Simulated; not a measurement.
# SiBrF2: results and run times by method

SiBrF2 (SMILES F[Si](F)Br) has 4 atoms, and is taken here as neutral and with spin multiplicity 2. A run at the CCSD(T)/def2-TZVPP level (152 basis functions) needed 16 s, on 4 threads of an Intel Xeon Platinum 8488C (Sapphire Rapids). Every run below took under a minute.

Neighbour distances: Si–Br 2.21 Å, Si–F 1.59 Å. Single points, run with an electronic-structure code. Settings: unrestricted. Each one ran with 4 threads of an Intel Xeon Platinum 8488C (Sapphire Rapids).

| Method | Basis | Energy (hartree) | Correlation energy (hartree) | Dipole (D) | Wall time | Notes |
| --- | --- | --- | --- | --- | --- | --- |
| LDA | def2-TZVPP (152 functions) | −3057.59365 | – | – | 0.55 s |  |
| revPBE-D4 | def2-TZVPP (152 functions) | −3063.22106 | – | – | 0.80 s |  |
| B97M-V | def2-TZVPP (152 functions) | −3062.95403 | – | – | 2.3 s |  |
| r²SCAN-D4 | def2-TZVPP (152 functions) | −3063.45090 | – | 0.92 | 1.8 s | also forces |
| HSE06-D4 | def2-TZVPP (152 functions) | −3062.95106 | – | – | 1.5 s |  |
| PBE0-D4 | def2-TZVPP (152 functions) | −3062.96082 | – | – | 1.2 s |  |
| r²SCAN0-D4 | def2-TZVPP (152 functions) | −3063.41843 | – | – | 2.2 s |  |
| PBE-QIDH | def2-TZVPP (152 functions) | −3062.54198 | – | – | 1.8 s | 16 frozen orbitals |
| MP2 | def2-QZVPP (273 functions) | −3061.78210 | −1.23675 | – | 4.9 s | 16 frozen orbitals |
| RPA@PBE | def2-TZVPP (152 functions) | −3061.71319 | −1.29757 | – | 1.5 s | 16 frozen orbitals |
| CCSD(T) | def2-TZVPP (152 functions) | −3061.37267 | −0.89617 | – | 16 s | 16 frozen orbitals |

No ratio to LDA/def2-TZVPP is drawn for the higher levels, because of different settings or searches for a lower state.

The CCSD(T)/def2-TZVPP run was launched with `dft run in.yaml --threads 4 --pin off --events-out ev --progress --plain --max-ram 10444MiB`.

Each time is the wall time of a single run on a shared host, where other jobs can slow it. The program was a development build of December 2026, and later builds may differ in speed. Unless noted, its times include a search for a lower state from other starts. Results belong to these settings; their convergence is not shown here.
